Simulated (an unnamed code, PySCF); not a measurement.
# ZrHF3: results and run times by method

ZrHF3 has 5 atoms, and is taken here as neutral and with spin multiplicity 1. A run at the CCSD(T)/def2-TZVPP level (163 basis functions) finished in 57 s in the unnamed code, on 2 threads of an Intel Xeon Platinum 8259CL (Cascade Lake), building on an earlier run.

Neighbour distances: Zr–F 1.89 Å, Zr–H 1.85 Å. Single points, run with the unnamed code. Settings: no search from other starts; core potential; started from an earlier run. Each run used 2 threads of an Intel Xeon Platinum 8259CL (Cascade Lake).

| Method | Basis | Energy (hartree) | Correlation energy (hartree) | HOMO–LUMO gap (eV) | Dipole (D) | Wall time | Notes |
| --- | --- | --- | --- | --- | --- | --- | --- |
| LDA | def2-TZVP (139 functions) | −345.54485 | – | 4.73 | – | 1.2 s |  |
| PBE-D4 | def2-TZVP (139 functions) | −347.29893 | – | 4.94 | – | 2.0 s |  |
| B97M-V | def2-TZVP (139 functions) | −347.46969 | – | 5.54 | – | 7.0 s |  |
| r²SCAN-D4 | def2-TZVP (139 functions) | −347.46791 | – | 5.49 | 0.09 | 4.4 s | also forces |
| HF | def2-TZVP (139 functions) | −345.80682 | – | 13.90 | – | 1.1 s |  |
| HSE06-D4 | def2-TZVP (139 functions) | −347.24847 | – | 6.48 | – | 2.8 s |  |
| PBE0-D4 | def2-TZVP (139 functions) | −347.26190 | – | 7.27 | – | 2.4 s |  |
| ωB97X-V | def2-TZVP (139 functions) | −347.42868 | – | 12.06 | – | 8.0 s |  |
| MP2 | def2-TZVP (139 functions) | −346.86978 | −1.06296 | – | – | 1.9 s | 3 frozen orbitals |
| RPA@PBE | def2-TZVP (139 functions) | −347.30756 | −1.58046 | – | – | 3.8 s | 3 frozen orbitals |
| CCSD(T) | def2-TZVPP (163 functions) | −346.95358 | −1.13769 | – | – | 57 s | 3 frozen orbitals |

No ratio to PBE-D4/def2-TZVP is drawn for the higher levels, because of different settings or a start from an earlier run.

Neighbour distances: Zr–F 1.89 Å, Zr–H 1.85 Å. Single points, computed with PySCF 2.14.0. Settings: def2-TZVPP (163 functions); density fitting; core potential. Each one ran with 2 threads of an Intel Xeon 6975P-C (Granite Rapids).

| Method | Energy (hartree) | Correlation energy (hartree) | HOMO–LUMO gap (eV) | Dipole (D) | Notes |
| --- | --- | --- | --- | --- | --- |
| PBE-D4 | −347.30471 | – | 4.94 | 0.16 |  |
| r²SCAN-D4 | −347.47427 | – | 5.49 | 0.13 |  |
| B3LYP-D4 | −347.59491 | – | 6.81 | 0.03 |  |
| PBE-QIDH | −347.17244 | – | – | – | 3 frozen orbitals |
| MP2 | −346.91672 | −1.10082 | – | – | 3 frozen orbitals |
| CCSD(T) | −346.95379 | −1.13789 | – | – | 3 frozen orbitals |

MP2 gives 97 % of the correlation energy of CCSD(T).

The CCSD(T)/def2-TZVPP (unnamed code) run was launched with `dft run in.yaml --threads 2 --pin off --events-out ev --progress --plain --max-ram 4352MiB`.

Times are wall-clock times, each measured once on a shared host, where other jobs can slow it. The unnamed code was a development build of December 2026, and later builds may differ in speed. The results hold for the settings shown, and need not be converged.
